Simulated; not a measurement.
# Mg2Cl2: results and run times by method

Mg2Cl2 has 4 atoms, and is taken here with a charge of +1 and with spin multiplicity 2. A run at the CCSD(T)/def2-TZVPP level (148 basis functions) finished in 1.7 min, on 4 threads of an Arm Neoverse V1, building on an earlier run.

Neighbour distances: Mg–Cl 2.13 to 2.45 Å. Single points, computed with an electronic-structure code. Settings: unrestricted; no search from other starts; started from an earlier run. Each one ran with 4 threads of an Arm Neoverse V1.

| Method | Basis | Energy (hartree) | Correlation energy (hartree) | Wall time | Notes |
| --- | --- | --- | --- | --- | --- |
| PBE-D4 | def2-TZVP (138 functions) | −1319.86252 | – | 1.9 s | also forces |
| r²SCAN-D4 | def2-TZVP (138 functions) | −1320.37805 | – | 4.9 s |  |
| HSE06-D4 | def2-TZVP (138 functions) | −1319.95010 | – | 2.6 s |  |
| LC-ωPBE | def2-TZVP (138 functions) | −1320.07883 | – | 2.4 s |  |
| PBE0-D4 | def2-TZVP (138 functions) | −1319.97627 | – | 2.7 s |  |
| CCSD(T) | def2-TZVPP (148 functions) | −1318.99261 | −0.79587 | 1.7 min | 12 frozen orbitals |

No ratio to PBE-D4/def2-TZVP is drawn for the higher levels, since the runs differ in settings.

The CCSD(T)/def2-TZVPP run was launched with `dft run in.yaml --threads 4 --pin off --events-out ev --progress --plain --max-ram 3916MiB`.

Times are wall-clock times, each measured once on a shared host, where other jobs can slow it. The times of the program are those of a development build of December 2026. The results hold for the settings shown, and need not be converged.
